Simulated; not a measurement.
# SnHOBr3 at 11 levels of theory: results, times and hardware

SnHOBr3 (SMILES [OH][Sn]([Br])([Br])[Br]) has 6 atoms, and is taken here as neutral and with spin multiplicity 1. A run at the CCSD(T)/def2-SVP level (141 basis functions) took 38 s, on 4 threads of an Arm Neoverse V1.

Neighbour distances: Sn–Br 2.43 to 2.45 Å, Sn–O 1.94 Å, O–H 0.96 Å. Single points, run with an electronic-structure code. Settings: core potential. Hardware for each run: 4 threads of an Arm Neoverse V1.

| Method | Basis | Energy (hartree) | Correlation energy (hartree) | HOMO–LUMO gap (eV) | Dipole (D) | Wall time | Notes |
| --- | --- | --- | --- | --- | --- | --- | --- |
| LDA | def2-TZVPP (239 functions) | −8001.25814 | – | 3.51 | – | 2.0 s |  |
| BLYP-D4 | def2-TZVPP (239 functions) | −8012.82572 | – | 3.54 | – | 3.5 s |  |
| B97M-V | def2-TZVPP (239 functions) | −8011.39036 | – | 4.40 | – | 17 s |  |
| r²SCAN-D4 | def2-TZVPP (239 functions) | −8012.80606 | – | 4.16 | 1.14 | 9.5 s | also forces |
| BHLYP-D4 | def2-TZVPP (239 functions) | −8012.68066 | – | 7.86 | – | 8.5 s |  |
| HSE06-D4 | def2-TZVPP (239 functions) | −8011.85060 | – | 5.05 | – | 8.5 s |  |
| PBE0-D4 | def2-TZVPP (239 functions) | −8011.84181 | – | 5.81 | – | 7.5 s |  |
| B2PLYP | def2-TZVPP (239 functions) | −8011.39504 | – | – | – | 12 s | 32 frozen orbitals |
| MP2 | def2-TZVPP (239 functions) | −8007.62978 | −1.37150 | – | – | 8.0 s | 32 frozen orbitals |
| RPA@PBE | def2-TZVPP (239 functions) | −8008.16311 | −1.98888 | – | – | 9.5 s | 32 frozen orbitals |
| CCSD(T) | def2-SVP (141 functions) | −8006.20556 | −1.01153 | – | – | 38 s | 32 frozen orbitals |

At the same numerical settings on the same kind of machine, B2PLYP/def2-TZVPP took about 5.6 times as long as LDA/def2-TZVPP, MP2/def2-TZVPP about 3.9 times and RPA@PBE/def2-TZVPP about 4.6 times. No ratio to LDA/def2-TZVPP is drawn for r²SCAN-D4/def2-TZVPP or CCSD(T)/def2-SVP, since the runs differ in settings.

The CCSD(T)/def2-SVP run was launched with `dft run in.yaml --threads 4 --pin off --events-out ev --progress --plain --max-ram 11315MiB`.

Times are wall-clock times, each measured once on a host shared with other jobs, which makes it rough. The program was a development build of December 2026, and later builds may differ in speed. Unless noted, its times include a search for a lower state from other starts. The results hold for the settings shown, and need not be converged.
